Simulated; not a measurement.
# C4H5F3S: results and run times by method

C4H5F3S (SMILES FC1CSC(F)(F)C1) has 13 atoms, and is taken here as neutral and with spin multiplicity 1. A run at the r²SCAN-D4/def2-SVP level (141 basis functions) needed 1.9 s, on 4 threads of an Arm Neoverse V1.

Neighbour distances: C–S 1.82 to 1.84 Å, C–F 1.35 to 1.37 Å, C–C 1.52 to 1.53 Å, C–H 1.09 to 1.10 Å. Single points, run with an electronic-structure code. Each run used 4 threads of an Arm Neoverse V1.
- r²SCAN-D4 (def2-SVP, 141 functions; no search from other starts): 1.9 s; energy −852.44317 hartree
- HF (STO-3G, 49 functions): 0.22 s; energy −839.85947 hartree

No cost ratio is given, since the runs differ in settings.

The r²SCAN-D4/def2-SVP run was launched with `dft run input.yaml --threads 4 --pin off --max-ram 7830MiB --events-out events.jsonl --progress --plain --runs-dir runs`.

Each time is the wall time of a single run on a shared host, where other jobs can slow it. The program was a development build of December 2026, and later builds may differ in speed. Unless noted, its times include a search for a lower state from other starts. The results hold for the settings shown, and need not be converged.
